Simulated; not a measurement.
# Mg7Cd9O16 at 2 levels of theory: results, times and hardware

The system is a periodic cell of composition Mg7Cd9O16. A run at the HSE06+SOC level (128 atoms, 1×1×1 k mesh) finished in 11 min, on one NVIDIA GB200 GPU and 8 threads of an Arm Neoverse V2.

Cell: 128 atoms, space group P1, edges of 12.789 Å, angles of 60°, 11.56 Å³ per atom. Single point with forces, populations and analysis of states, computed with an electronic-structure code. Settings: plane waves to 420 eV with PAW; a 1×1×1 k mesh; noncollinear spin. HSE06+SOC took 11 min on one NVIDIA GB200 GPU and 8 threads of an Arm Neoverse V2. Result: gap 1.73 eV, largest force 0.137 eV/Å.

Starting cell: 128 atoms, space group P1, edges of 12.674 Å, angles of 60°, 11.25 Å³ per atom. Relaxation of the atoms and part of the cell, computed with an electronic-structure code. Further output: populations. Settings: plane waves to 420 eV with PAW; a 1×1×1 shifted k mesh; no spin polarisation. PBEsol took 9.2 s on one NVIDIA GB200 GPU and 8 threads of an Arm Neoverse V2. Result: relaxed volume 11.56 Å³/atom, gap 1.70 eV.

The HSE06+SOC run was launched with `dft run in.yaml --threads 8 --pin off --max-ram 118750MiB --runs-dir r --events-out ev --progress --plain --backend cuda --devices 0, --max-vram 170GiB`.

Times are wall-clock times, each measured once on a host shared with other jobs, which makes it rough. Other jobs may have used the GPU too. The times of the program are those of a development build of December 2026. With spin, its times can include a search for a lower state. Gaps are read on the k mesh, which can miss the band edges. The results hold for the settings shown, and need not be converged.
